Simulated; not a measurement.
# The cost of calculations on LiTi35O72

The system is a supercell of composition LiTi35O72 with a charge of −2 per cell. A run at the r²SCAN level (108 atoms, 1×1×1 k mesh) took 11 s, on one NVIDIA H100 GPU and 4 threads of an AMD EPYC 7R13 (Zen 3). Every run below took under a minute.

Cell: 108 atoms, edges of 11.396, 11.396 and 11.091 Å, angles of 110°, 110° and 90°, 11.67 Å³ per atom. Single points with forces, computed with an electronic-structure code. Settings: a 1×1×1 k mesh; spin-polarised; total moment held. Each one ran with one NVIDIA H100 GPU and 4 threads of an AMD EPYC 7R13 (Zen 3).

| Method | Basis | Gap (eV) | Largest force (eV/Å) | Net moment (μB) | Wall time | Notes |
| --- | --- | --- | --- | --- | --- | --- |
| PBE | PAW (an earlier set), 420 eV | 0.05 | 0.015 | 1.00 | 5.2 s | started from an earlier run |
| r²SCAN | PAW (an earlier set), 500 eV | 0.08 | 0.232 | 1.00 | 11 s |  |

No ratio is drawn from the two times, since the runs differ in settings.

Each time is the wall time of a single run on a shared host, where other jobs can slow it. Other jobs may have used the GPU too. The times of the program are those of a development build of December 2026. With spin, its times can include a search for a lower state. Gaps lie between the cell's highest filled and lowest empty level on the k mesh. Some runs may not have reached the lowest state. The results hold for the settings shown, and need not be converged.
